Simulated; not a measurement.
# C5H10S2 at 3 levels of theory: results, times and hardware

C5H10S2 (SMILES CC1SCCC1S) has 17 atoms, and is taken here as neutral and with spin multiplicity 1. A run at the CCSD(T)/def2-SVP level (156 basis functions) took 35 s, on 4 threads of an Arm Neoverse V2. Every run below took under a minute.

Neighbour distances: C–S 1.83 to 1.85 Å, C–C 1.52 to 1.53 Å, S–H 1.35 Å, C–H 1.10 to 1.11 Å. Single points, computed with an electronic-structure code. Each one ran with 4 threads of an Arm Neoverse V2.
- MP2 (def2-TZVPP, 379 functions; 15 frozen orbitals): 11 s; energy −991.53374 hartree, correlation energy −1.21566 hartree
- CCSD(T) (def2-SVP, 156 functions; 15 frozen orbitals): 35 s; energy −990.92013 hartree, correlation energy −1.09102 hartree

No cost ratio is given, since the runs differ in settings.

Another geometry was used too. Neighbour distances: C–S 1.83 to 1.84 Å, C–C 1.52 Å, S–H 1.33 Å, C–H 1.09 Å. Single point, run with an electronic-structure code. Settings: def2-SVP (156 functions); no search from other starts. r²SCAN-D4 took 2.3 s on 4 threads of an Arm Neoverse V2. Result: energy −992.37703 hartree.

The CCSD(T)/def2-SVP run was launched with `dft run input.yaml --threads 4 --pin off --max-ram 7830MiB --events-out events.jsonl --progress --plain --runs-dir runs`.

Times are wall-clock times, each measured once on a host shared with other jobs, which makes it rough. The times of the program are those of a development build of December 2026. Unless noted, its times include a search for a lower state from other starts. The results hold for the settings shown, and need not be converged.
